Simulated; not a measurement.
# Timings for C3H8SeSi: r²SCAN, CCSD(T) and more

C3H8SeSi (SMILES [SeH][SiH2]C1CC1) has 13 atoms, and is taken here as neutral and with spin multiplicity 1. A run at the CCSD(T)/def2-SVP level (132 basis functions) needed 17 s, on 4 threads of an Arm Neoverse V1. Every run below took under a minute.

Neighbour distances include: Si–Se 2.31 Å, Si–C 1.87 Å, C–C 1.50 to 1.52 Å, Se–H 1.49 Å. Single points, run with an electronic-structure code. Each one ran with 4 threads of an Arm Neoverse V1.

| Method | Basis | Energy (hartree) | Correlation energy (hartree) | Wall time | Notes |
| --- | --- | --- | --- | --- | --- |
| MP2 | def2-TZVPP (295 functions) | −2807.99674 | −0.90791 | 6.6 s | 17 frozen orbitals |
| CCSD(T) | def2-SVP (132 functions) | −2807.39714 | −0.83470 | 17 s | 17 frozen orbitals |

No ratio is drawn from the two times, since the runs differ in settings.

Another geometry was used too. Neighbour distances include: Si–Se 2.30 Å, Si–C 1.88 Å, C–C 1.49 to 1.50 Å, Se–H 1.43 Å. Single point, computed with an electronic-structure code. Settings: def2-SVP (132 functions); no search from other starts. r²SCAN-D4 took 1.8 s on 4 threads of an Arm Neoverse V1. Result: energy −2809.59780 hartree.

The CCSD(T)/def2-SVP run was launched with `dft run input.yaml --threads 4 --pin off --max-ram 7830MiB --events-out events.jsonl --progress --plain --runs-dir runs`.

Times are wall-clock times, each measured once on a host shared with other jobs, which makes it rough. The program was a development build of December 2026, and later builds may differ in speed. Unless noted, its times include a search for a lower state from other starts. Results belong to these settings; their convergence is not shown here.
